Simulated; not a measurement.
# SiNH5BrCl at 12 levels of theory: results, times and hardware

SiNH5BrCl has 9 atoms, and is taken here as neutral and with spin multiplicity 1. A run at the CCSD(T)/def2-TZVPP level (233 basis functions) took 76 s, on 8 threads of an Arm Neoverse V2. Every run below took under five minutes.

Neighbour distances include: Si–Br 2.60 Å, Si–Cl 2.52 Å, Si–N 1.69 Å, Cl–H 1.40 Å. The geometry comes from a search for a transition state. Single points, computed with an electronic-structure code. Hardware for each run: 8 threads of an Arm Neoverse V2.

| Method | Basis | Energy (hartree) | Correlation energy (hartree) | HOMO–LUMO gap (eV) | Wall time | Notes |
| --- | --- | --- | --- | --- | --- | --- |
| BLYP-D4 | def2-TZVPP (233 functions) | −3381.70473 | – | – | 1.1 s |  |
| PBE-D4 | def2-TZVPP (233 functions) | −3380.90914 | – | – | 1.1 s |  |
| B97M-V | def2-TZVPP (233 functions) | −3381.02477 | – | – | 4.5 s |  |
| r²SCAN-D4 | def2-TZVPP (233 functions) | −3381.59589 | – | – | 2.5 s |  |
| HF | STO-3G (46 functions) | −3341.44882 | – | – | 0.10 s |  |
| B3LYP-D4 | def2-TZVPP (233 functions) | −3381.77504 | – | – | 1.6 s |  |
| PBE0-D4 | def2-TZVPP (233 functions) | −3381.06421 | – | 6.32 | 1.9 s |  |
| ωB97M-V | def2-TZVPP (233 functions) | −3381.47305 | – | – | 4.4 s |  |
| B2PLYP | def2-TZVPP (233 functions) | −3381.00998 | – | – | 3.0 s | 20 frozen orbitals |
| MP2 | def2-QZVPP (436 functions) | −3379.56150 | −1.21441 | – | 11 s | 20 frozen orbitals |
| RPA@PBE | def2-TZVPP (233 functions) | −3379.58158 | −1.36922 | – | 2.5 s | 20 frozen orbitals |
| CCSD(T) | def2-TZVPP (233 functions) | −3379.19672 | −0.92385 | – | 76 s | 20 frozen orbitals |

At the same numerical settings on the same kind of machine, B2PLYP/def2-TZVPP took about 2.8 times as long as PBE-D4/def2-TZVPP, RPA@PBE/def2-TZVPP about 2.4 times and CCSD(T)/def2-TZVPP about 72 times. No ratio to PBE-D4/def2-TZVPP is drawn for MP2/def2-QZVPP, since the runs differ in settings.

The CCSD(T)/def2-TZVPP run was launched with `dft run in.yaml --threads 8 --pin off --events-out ev --progress --plain --max-ram 19148MiB`.

Each time is the wall time of a single run on a host shared with other jobs, which makes it rough. The program was a development build of December 2026, and later builds may differ in speed. Unless noted, its times include a search for a lower state from other starts. Results belong to these settings; their convergence is not shown here.
